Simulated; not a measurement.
# What PBE and CCSD(T) cost for C2H5BrGe

C2H5BrGe (SMILES C=[C]([GeH3])Br) has 9 atoms, and is taken here as neutral and with spin multiplicity 1. A run at the CCSD(T)/def2-TZVPP level (228 basis functions) finished in 3.3 min, on 4 threads of an Arm Neoverse V1. Every run below took under five minutes.

Neighbour distances include: C–Br 1.90 Å, Ge–C 1.95 Å, C–C 1.32 Å, Ge–H 1.53 to 1.54 Å. Single points, computed with an electronic-structure code. Each run used 4 threads of an Arm Neoverse V1.

| Method | Basis | Energy (hartree) | Correlation energy (hartree) | HOMO–LUMO gap (eV) | Dipole (D) | Wall time | Notes |
| --- | --- | --- | --- | --- | --- | --- | --- |
| PBE-D4 | def2-TZVPP (228 functions) | −4729.56649 | – | 4.73 | 1.31 | 2.5 s | also forces |
| r²SCAN-D4 | def2-TZVPP (228 functions) | −4730.30106 | – | 5.14 | 1.45 | 5.5 s | also forces |
| PBE0-D4 | def2-TZVPP (228 functions) | −4729.71954 | – | 6.83 | – | 3.7 s |  |
| ωB97M-V | def2-TZVPP (228 functions) | −4730.06666 | – | 11.10 | 1.48 | 13 s | also forces |
| ωB97X-V | def2-TZVPP (228 functions) | −4729.92408 | – | 11.32 | – | 9.0 s |  |
| B2PLYP | def2-TZVPP (228 functions) | −4729.54641 | – | – | – | 6.0 s | 20 frozen orbitals |
| MP2 | def2-QZVPP (442 functions) | −4727.98476 | −1.46595 | – | – | 28 s | 20 frozen orbitals |
| CCSD(T) | def2-TZVPP (228 functions) | −4727.35311 | −0.92916 | – | – | 3.3 min | 20 frozen orbitals |

With matching settings and hardware, r²SCAN-D4/def2-TZVPP took about 2.2 times as long as PBE-D4/def2-TZVPP, and ωB97M-V/def2-TZVPP about 5.2 times. No ratio to PBE-D4/def2-TZVPP is drawn for the other higher levels, since the runs differ in settings.

The CCSD(T)/def2-TZVPP run was launched with `dft run in.yaml --threads 4 --pin off --events-out ev --progress --plain --max-ram 10444MiB`.

Each time is the wall time of a single run on a shared host, where other jobs can slow it. The times of the program are those of a development build of December 2026. Unless noted, its times include a search for a lower state from other starts. The results hold for the settings shown, and need not be converged.
